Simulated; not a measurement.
CH8GeSi2: results and run times by method

CH8GeSi2 (SMILES [GeH3][CH]1[SiH2][SiH2]1) has 12 atoms, and is taken here as neutral and with spin multiplicity 1. A run at the CCSD(T)/def2-TZVPP level (275 basis functions) finished in 2.3 min, on 4 threads of an Intel Xeon Platinum 8488C (Sapphire Rapids). Every run below took under five minutes.

Neighbour distances include: Ge–C 1.94 Å, Si–Si 2.24 Å, Si–C 1.90 Å, Ge–H 1.54 Å. Single points, run with an electronic-structure code. Hardware for each run: 4 threads of an Intel Xeon Platinum 8488C (Sapphire Rapids).

Method     Basis                       Energy (hartree)  Correlation energy (hartree)  HOMO–LUMO gap (eV)  Dipole (D)  Wall time  Notes
PBE-D4     def2-TZVPP (275 functions)  −2698.21961       –                             4.69                0.59        2.6 s      also forces
r²SCAN-D4  def2-TZVPP (275 functions)  −2698.80721       –                             5.17                0.60        4.5 s      also forces
PBE0-D4    def2-TZVPP (275 functions)  −2698.34310       –                             6.48                –           3.3 s
ωB97M-V    def2-TZVPP (275 functions)  −2698.69244       –                             10.13               0.59        11 s       also forces
ωB97X-V    def2-TZVPP (275 functions)  −2698.60152       –                             10.62               –           7.5 s
B2PLYP     def2-TZVPP (275 functions)  −2698.23366       –                             –                   –           6.0 s      20 frozen orbitals
MP2        def2-QZVPP (526 functions)  −2696.77901       −0.97644                      –                   –           29 s       20 frozen orbitals
CCSD(T)    def2-TZVPP (275 functions)  −2696.50847       −0.76744                      –                   –           2.3 min    20 frozen orbitals

With matching settings and hardware, r²SCAN-D4/def2-TZVPP took about 1.7 times as long as PBE-D4/def2-TZVPP, and ωB97M-V/def2-TZVPP about 4.0 times. No ratio to PBE-D4/def2-TZVPP is drawn for the other higher levels, since the runs differ in settings.

The CCSD(T)/def2-TZVPP run was launched with:
    dft run in.yaml --threads 4 --pin off --events-out ev --progress --plain --max-ram 10444MiB

Each time is the wall time of a single run on a host shared with other jobs, which makes it rough. The program was a development build of December 2026, and later builds may differ in speed. Unless noted, its times include a search for a lower state from other starts. The results hold for the settings shown, and need not be converged.
